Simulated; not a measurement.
# Nb2O5: results and run times by method

Nb2O5 has 7 atoms, and is taken here with a charge of −1 and with spin multiplicity 2. A run at the RPA@PBE/def2-TZVPD level (280 basis functions) needed 23 s, on 4 threads of an Arm Neoverse V2, building on an earlier run.

Neighbour distances: Nb–Nb 2.63 Å, Nb–O 1.71 to 1.97 Å, O–O 1.41 to 1.42 Å. Single points, computed with an electronic-structure code. Settings: unrestricted; no search from other starts. Each run used 4 threads of an Arm Neoverse V2.

| Method | Basis | Energy (hartree) | Correlation energy (hartree) | Wall time | Notes |
| --- | --- | --- | --- | --- | --- |
| PBE-D4 | def2-TZVPD (280 functions) | −490.00669 | – | 9.5 s | core potential; started from an earlier run; also forces |
| r²SCAN-D4 | def2-TZVPD (280 functions) | −490.18165 | – | 22 s | core potential; started from an earlier run |
| HF | STO-3G (79 functions) | −7801.19882 | – | 2.8 s |  |
| B3LYP-D4 | def2-TZVPD (280 functions) | −490.32385 | – | 26 s | core potential; started from an earlier run |
| CAM-B3LYP-D4 | def2-TZVPD (280 functions) | −490.05695 | – | 59 s | core potential; started from an earlier run |
| PBE0-D4 | def2-TZVPD (280 functions) | −489.85310 | – | 18 s | core potential; started from an earlier run |
| B2PLYP | def2-TZVPD (280 functions) | −489.84698 | – | 26 s | 5 frozen orbitals; core potential; started from an earlier run |
| MP2 | def2-TZVPD (280 functions) | −489.11913 | −1.97036 | 17 s | 5 frozen orbitals; core potential; started from an earlier run |
| RPA@PBE | def2-TZVPD (280 functions) | −489.89256 | −2.96729 | 23 s | 5 frozen orbitals; core potential; started from an earlier run |

No ratio to PBE-D4/def2-TZVPD is drawn for the higher levels, since the runs differ in settings. The highest filled level lies above zero in at least one run, where the extra charge is then held only by the finite basis. ⟨S²⟩ of the unrestricted determinant reaches 2.08, against 0.75 for a pure spin state.

The RPA@PBE/def2-TZVPD run was launched with `dft run in.yaml --threads 4 --pin off --events-out ev --progress --plain --max-ram 4787MiB`.

Each time is the wall time of a single run on a host shared with other jobs, which makes it rough. The times of the program are those of a development build of December 2026. Results belong to these settings; their convergence is not shown here.
